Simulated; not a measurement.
Timings for CH6AlGe: PBE, CCSD(T) and more

CH6AlGe (SMILES [CH3][Al][GeH3]) has 9 atoms, and is taken here as neutral and with spin multiplicity 4, which need not be its ground state. A run at the CCSD(T)/def2-SVP level (94 basis functions) took 98 s, on 1 thread of an Arm Neoverse V2. Every run below took under five minutes.

Neighbour distances: Al–Ge 2.51 Å, Al–C 1.97 Å, Ge–H 1.54 to 1.55 Å, C–H 1.09 to 1.10 Å. Single points, computed with an electronic-structure code. Settings: def2-SVP (94 functions); unrestricted. Each run used 1 thread of an Arm Neoverse V2.

Method     Energy (hartree)  Correlation energy (hartree)  Wall time  Notes
PBE        −2360.08744       –                             11 s
SVWN5      −2355.98536       –                             6.9 s
r²SCAN     −2360.55096       –                             29 s
HF         −2358.12107       –                             6.3 s
B3LYP      −2360.67146       –                             17 s
CAM-B3LYP  −2360.68540       –                             22 s
PBE0       −2360.17697       –                             19 s
MP2        −2358.53803       −0.41696                      6.6 s      15 frozen orbitals
CCSD(T)    −2358.59174       −0.47067                      98 s       15 frozen orbitals

No ratio to PBE is drawn for the higher levels, because of different settings or searches for a lower state. MP2 gives 89 % of the correlation energy of CCSD(T).

The CCSD(T) run was launched with:
    dft run input.yaml --threads 1 --pin off --max-ram 2610MiB --events-out events.jsonl --progress --plain --runs-dir runs

Times are wall-clock times, each measured once on a host shared with other jobs, which makes it rough. The times of the program are those of a development build of December 2026. Unless noted, its times include a search for a lower state from other starts. The results hold for the settings shown, and need not be converged.
